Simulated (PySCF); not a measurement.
# Timings for C2H2LuN2: revPBE, PBE0 and more

C2H2LuN2 has 7 atoms, and is taken here with a charge of +3 and with spin multiplicity 1. A run at the PBE0 level (99 basis functions) took 3.8 s in PySCF, on 2 threads of an Intel Xeon 6975P-C (Granite Rapids), building on an earlier run.

Neighbour distances: Lu–N 2.21 Å, C–N 1.17 Å, C–H 1.11 Å. Single points with forces, computed with PySCF 2.14.0. Settings: Lu lcecp-1-SVP with ECP60, N def2-SVP, C def2-SVP, H def2-SVP (99 functions); density fitting; 14 f electrons in the core, outside the multiplicity; started from an earlier run. Each one ran with 2 threads of an Intel Xeon 6975P-C (Granite Rapids).

| Method | Energy (hartree) | HOMO–LUMO gap (eV) | Wall time |
| --- | --- | --- | --- |
| revPBE | −225.51308 | 5.34 | 4.3 s |
| M06-L | −225.52540 | 6.20 | 6.2 s |
| PBE0 | −225.29319 | 7.66 | 3.8 s |
| TPSSh | −225.53491 | 6.52 | 6.1 s |

No ratio to revPBE is drawn for M06-L, PBE0 or TPSSh, because of a start from an earlier run.

The PBE0 run was launched with `OMP_NUM_THREADS=2 python run.py`.

Times are wall-clock times, each measured once on a shared host, where other jobs can slow it. The results hold for the settings shown, and need not be converged.
